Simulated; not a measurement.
# The cost of calculations on Na2PtH4

The system is a crystal of composition Na2PtH4. A run at the HSE06 level (7 atoms, 4×4×4 k mesh) finished in 24 s, on one NVIDIA H100 GPU and 2 threads of an AMD EPYC 7R13 (Zen 3).

Cell: 7 atoms, space group I4/mmm, edges of 4.955 Å, angles of 116.6°, 116.6° and 96°, 12.84 Å³ per atom. Single points with forces and stress, computed with an electronic-structure code. Settings: no spin polarisation.
- PBE (plane waves to 420 eV with PAW; 8×8×8 mesh; also bands on a path): 3.5 s on 2 threads of an AMD EPYC 7R13 (Zen 3); gap 2.16 eV, pressure 1.6 GPa, largest force 0.160 eV/Å
- r²SCAN (plane waves to 500 eV with PAW; 6×6×6 mesh): 5.0 s on 2 threads of an Arm Neoverse V2; gap 2.55 eV, pressure 0.0 GPa, largest force 0.004 eV/Å
- HSE06 (plane waves to 420 eV with PAW; 4×4×4 mesh; also bands on a path): 24 s on one NVIDIA H100 GPU and 2 threads of an AMD EPYC 7R13 (Zen 3); gap 3.23 eV, pressure 0.5 GPa, largest force 0.008 eV/Å
- PBE0 (plane waves to 420 eV with PAW; 4×4×4 mesh; also bands on a path): 38 s on one NVIDIA H100 GPU and 2 threads of an AMD EPYC 7R13 (Zen 3); gap 3.94 eV, pressure 0.6 GPa, largest force 0.007 eV/Å

No ratio to PBE is drawn for r²SCAN, HSE06 or PBE0, since the runs differ in hardware and settings.

Starting cell: 7 atoms, space group I4/mmm, edges of 5.026 Å, angles of 116.7°, 116.7° and 95.9°, 13.40 Å³ per atom. Relaxation of cell and atoms, run with an electronic-structure code. Further output: fields on a grid. Settings: plane waves to 500 eV with PAW; a 6×6×6 k mesh; no spin polarisation. r²SCAN took 13 s on 2 threads of an AMD EPYC 7R13 (Zen 3). Result: relaxed volume 12.84 Å³/atom, gap 2.55 eV.

The r²SCAN (relaxation) run was launched with `dft run input.yaml --threads 2 --pin off --max-ram 20275MiB --backend cpu --events-out ev --progress --plain --runs-dir out`.

Times are wall-clock times, each measured once on a host shared with other jobs, which makes it rough. Other jobs may have used the GPU too. The times of the program are those of a development build of December 2026. Gaps are read on the k mesh, which can miss the band edges. Results belong to these settings; their convergence is not shown here.
